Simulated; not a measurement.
Timings for Y32N33: PBEsol and HSE06

The system is a supercell of composition Y32N33 with a charge of −2 per cell. A relaxation of the atoms at the HSE06 level (65 atoms, 1×1×1 shifted k mesh) took 56 s, on one NVIDIA GB200 GPU and 8 threads of an Arm Neoverse V2. Every run below took under a minute.

Starting cell: 65 atoms, edges of 9.713 Å, angles of 90°, 14.10 Å³ per atom. Relaxation of the atoms, computed with an electronic-structure code. Further output: populations and analysis of states. Settings: plane waves to 420 eV with PAW; a 1×1×1 shifted k mesh; spin-polarised; symmetry off. HSE06 took 56 s on one NVIDIA GB200 GPU and 8 threads of an Arm Neoverse V2. Result: gap 0.31 eV, net moment 1.00 μB.

At one k point in this cell, the results of HSE06 may be off.

Starting cell: 65 atoms, edges of 9.713 Å, angles of 90°, 14.10 Å³ per atom. Its atoms' positions may differ from those above. Relaxation of the atoms, computed with an electronic-structure code. Further output: populations. Settings: plane waves to 420 eV with PAW; a 1×1×1 shifted k mesh; spin-polarised; symmetry off. PBEsol took 18 s on one NVIDIA GB200 GPU and 8 threads of an Arm Neoverse V2. Result: gap 0.04 eV, net moment 0.73 μB.

The HSE06 run was launched with:
    dft run in.yaml --threads 8 --pin off --max-ram 118750MiB --runs-dir r --events-out ev --progress --plain --backend cuda --devices 0, --max-vram 170GiB

Each time is the wall time of a single run on a shared host, where other jobs can slow it. Other jobs may have used the GPU too. The program was a development build of December 2026, and later builds may differ in speed. With spin, its times can include a search for a lower state. Gaps lie between the cell's highest filled and lowest empty level on the k mesh. Some runs may not have reached the lowest state. The results hold for the settings shown, and need not be converged.
